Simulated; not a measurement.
# Ga8As7P at 2 levels of theory: results, times and hardware

The system is a periodic cell of composition Ga8As7P. A run at the r²SCAN level (64 atoms, 1×1×1 shifted k mesh) needed 7.7 s, on one NVIDIA H100 GPU and 4 threads of an AMD EPYC 7R13 (Zen 3).

Cell: 64 atoms, edges of 11.261 Å, angles of 90°, 22.31 Å³ per atom. Single point with forces, populations and analysis of states, computed with an electronic-structure code. Settings: plane waves to 500 eV with PAW; a 1×1×1 shifted k mesh; no spin polarisation; symmetry off. r²SCAN took 7.7 s on one NVIDIA H100 GPU and 4 threads of an AMD EPYC 7R13 (Zen 3). Result: gap 1.80 eV, largest force 0.036 eV/Å.

Starting cell: 64 atoms, edges of 11.267 Å, angles of 90°, 22.35 Å³ per atom. Relaxation of the atoms and part of the cell, run with an electronic-structure code. Further output: populations. Settings: plane waves to 420 eV with PAW; a 1×1×1 shifted k mesh; no spin polarisation; symmetry off. PBEsol took 6.5 s on one NVIDIA H100 GPU and 4 threads of an AMD EPYC 7R13 (Zen 3). Result: relaxed volume 22.31 Å³/atom, gap 1.33 eV.

The r²SCAN run was launched with `dft run in.yaml --threads 4 --pin off --max-ram 42750MiB --runs-dir r --events-out ev --progress --plain --backend cuda --devices 0, --max-vram 37GiB`.

Times are wall-clock times, each measured once on a shared host, where other jobs can slow it. Other jobs may have used the GPU too. The times of the program are those of a development build of December 2026. Gaps are read on the k mesh, which can miss the band edges. Results belong to these settings; their convergence is not shown here.
